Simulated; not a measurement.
# The cost of calculations on Sn6

Sn6 has 6 atoms, and is taken here as neutral and with spin multiplicity 3, which need not be its ground state. A run at the PBE0-D4/def2-TZVP level (300 basis functions) needed 10 s, on one NVIDIA H100 GPU and 2 threads of an AMD EPYC 7R13 (Zen 3).

Neighbour distances: Sn–Sn 2.93 to 3.43 Å. Single points, run with an electronic-structure code. Settings: def2-TZVP (300 functions); unrestricted; no search from other starts; core potential. Each run used one NVIDIA H100 GPU and 2 threads of an AMD EPYC 7R13 (Zen 3).
- PBE-D4 (started from an earlier run): 9.0 s; energy −1286.04737 hartree
- r²SCAN-D4 (started from an earlier run): 12 s; energy −1286.50434 hartree
- PBE0-D4: 10 s; energy −1286.07119 hartree

No ratio to PBE-D4 is drawn for r²SCAN-D4 or PBE0-D4, because of different settings or a start from an earlier run.

The PBE0-D4 run was launched with `dft run in.yaml --threads 2 --pin off --events-out ev --progress --plain --max-ram 32768MiB --backend cuda --devices 0, --max-vram 18GiB`.

Times are wall-clock times, each measured once on a shared host, where other jobs can slow it. Other jobs may have used the GPU too. The program was a development build of December 2026, and later builds may differ in speed. The results hold for the settings shown, and need not be converged.
